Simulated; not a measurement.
# How long does CCSD(T) take for B2Cl2?

B2Cl2 has 4 atoms, and is taken here as neutral and with spin multiplicity 1. A run at the CCSD(T)/def2-TZVPD level (166 basis functions) took 27 s, on 2 threads of an AMD EPYC 9R45 (Zen 5), building on an earlier run. Every run below took under a minute.

Neighbour distances: B–Cl 1.68 Å, B–B 1.51 Å. Single points, run with an electronic-structure code. Settings: no search from other starts. Hardware for each run: 2 threads of an AMD EPYC 9R45 (Zen 5).

| Method | Basis | Energy (hartree) | Correlation energy (hartree) | HOMO–LUMO gap (eV) | Wall time | Notes |
| --- | --- | --- | --- | --- | --- | --- |
| PBE-D4 | def2-TZVPD (166 functions) | −969.63422 | – | – | 3.8 s | started from an earlier run |
| r²SCAN-D4 | def2-TZVPD (166 functions) | −969.98798 | – | 0.02 | 8.5 s | started from an earlier run |
| HF | 6-31G (44 functions) | −968.19911 | – | 7.66 | 0.30 s |  |
| B3LYP-D4 | 6-31G (44 functions) | −969.98151 | – | 1.26 | 1.1 s |  |
| PBE0-D4 | def2-TZVPD (166 functions) | −969.71204 | – | 1.62 | 3.6 s | started from an earlier run |
| B2PLYP | def2-TZVP (136 functions) | −969.77048 | – | – | 3.7 s | 12 frozen orbitals; started from an earlier run |
| MP2 | def2-TZVP (136 functions) | −968.88427 | −0.53507 | – | 1.2 s | 12 frozen orbitals; started from an earlier run |
| CCSD(T) | def2-TZVPD (166 functions) | −968.96387 | −0.61353 | – | 27 s | 12 frozen orbitals; started from an earlier run |

No ratio to PBE-D4/def2-TZVPD is drawn for the higher levels, because of different settings or a start from an earlier run.

The CCSD(T)/def2-TZVPD run was launched with `dft run in.yaml --threads 2 --pin off --events-out ev --progress --plain --max-ram 4352MiB`.

Times are wall-clock times, each measured once on a shared host, where other jobs can slow it. The program was a development build of December 2026, and later builds may differ in speed. Results belong to these settings; their convergence is not shown here.
